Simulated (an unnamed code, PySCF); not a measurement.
# The cost of calculations on Si4

Si4 has 4 atoms, and is taken here as neutral and with spin multiplicity 3, which need not be its ground state. A run at the CCSD(T)/def2-TZVPP level (168 basis functions) took 32 s in the unnamed code, on 2 threads of an Arm Neoverse V1, building on an earlier run.

Neighbour distances: Si–Si 2.27 to 2.51 Å. Single points, computed with the unnamed code. Settings: unrestricted; no search from other starts; started from an earlier run. Hardware for each run: 2 threads of an Arm Neoverse V1.

| Method | Basis | Energy (hartree) | Correlation energy (hartree) | Wall time | Notes |
| --- | --- | --- | --- | --- | --- |
| PBE-D4 | def2-TZVP (148 functions) | −1157.33758 | – | 3.7 s |  |
| revPBE-D4 | def2-TZVP (148 functions) | −1157.69578 | – | 3.7 s |  |
| B97M-V | def2-TZVP (148 functions) | −1157.60848 | – | 14 s |  |
| r²SCAN-D4 | def2-TZVP (148 functions) | −1157.79736 | – | 11 s |  |
| HF | STO-3G (36 functions) | −1142.18588 | – | 0.35 s |  |
| HSE06-D4 | def2-TZVP (148 functions) | −1157.39805 | – | 5.5 s |  |
| PBE0-D4 | def2-TZVP (148 functions) | −1157.42242 | – | 5.5 s |  |
| ωB97M-V | def2-TZVP (148 functions) | −1157.80865 | – | 17 s |  |
| PBE-QIDH | def2-TZVP (148 functions) | −1157.05202 | – | 11 s | 20 frozen orbitals |
| MP2 | def2-TZVP (148 functions) | −1156.03598 | −0.41760 | 9.5 s | 20 frozen orbitals |
| RPA@PBE | def2-TZVP (148 functions) | −1156.28680 | −0.71782 | 6.0 s | 20 frozen orbitals |
| CCSD(T) | def2-TZVPP (168 functions) | −1156.10118 | −0.48265 | 32 s | 20 frozen orbitals |

No ratio to PBE-D4/def2-TZVP is drawn for the higher levels, because of different settings or a start from an earlier run. ⟨S²⟩ of the unrestricted determinant reaches 2.43, against 2.00 for a pure spin state.

Another geometry was used too. Neighbour distances: Si–Si 2.29 to 2.55 Å. Single points, computed with PySCF 2.14.0. Settings: aug-cc-pVDZ (108 functions); unrestricted. Each run used 1 thread of an AMD EPYC 7B13 (Zen 3).

| Method | Energy (hartree) | Correlation energy (hartree) | Dipole (D) | Notes |
| --- | --- | --- | --- | --- |
| PBE | −1157.30307 | – | 0.01 |  |
| r²SCAN | −1157.77262 | – | 0.01 |  |
| PBE0 | −1157.39413 | – | 0.01 |  |
| B2PLYP | −1157.37545 | – | – | 20 frozen orbitals |
| CCSD(T) | −1156.02110 | −0.41770 | – | 20 frozen orbitals |

⟨S²⟩ of the unrestricted determinant reaches 2.18, against 2.00 for a pure spin state.

The CCSD(T)/def2-TZVPP run was launched with `dft run in.yaml --threads 2 --pin off --events-out ev --progress --plain --max-ram 4352MiB`.

Each time is the wall time of a single run on a shared host, where other jobs can slow it. The unnamed code was a development build of December 2026, and later builds may differ in speed. The results hold for the settings shown, and need not be converged.
